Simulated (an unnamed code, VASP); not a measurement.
# PtAgP at 2 levels of theory: results, times and hardware

The system is a crystal of composition PtAgP. A relaxation of cell and atoms at the r²SCAN+rVV10 level (6 atoms, 8×6×4 k mesh) needed 5.3 min in the unnamed code, on 2 threads of an Arm Neoverse V1.

Starting cell: 6 atoms, space group Pmmn, edges of 2.843, 4.177 and 8.816 Å, angles of 90°, 17.45 Å³ per atom. Relaxation of cell and atoms, computed with the unnamed code. Further output: fields on a grid. Settings: plane waves to 500 eV with PAW; an 8×6×4 k mesh; no spin polarisation. r²SCAN+rVV10 took 5.3 min on 2 threads of an Arm Neoverse V1. Result: relaxed volume 18.58 Å³/atom, no gap.

The cell is the same as at the start above. Single point with forces and stress, computed with VASP 6.6.1. Settings: plane waves to 500 eV with PAW (Ag, P, Pt); a 6×6×4 k mesh; no spin polarisation; PBEsol. Result: no gap, pressure −0.2 GPa, largest force 0.015 eV/Å.

The r²SCAN+rVV10 run was launched with `dft run input.yaml --threads 2 --pin off --max-ram 2211MiB --backend cpu --events-out ev --progress --plain --runs-dir out`.

Times are wall-clock times, each measured once on a host shared with other jobs, which makes it rough. The unnamed code was a development build of December 2026, and later builds may differ in speed. The results hold for the settings shown, and need not be converged.
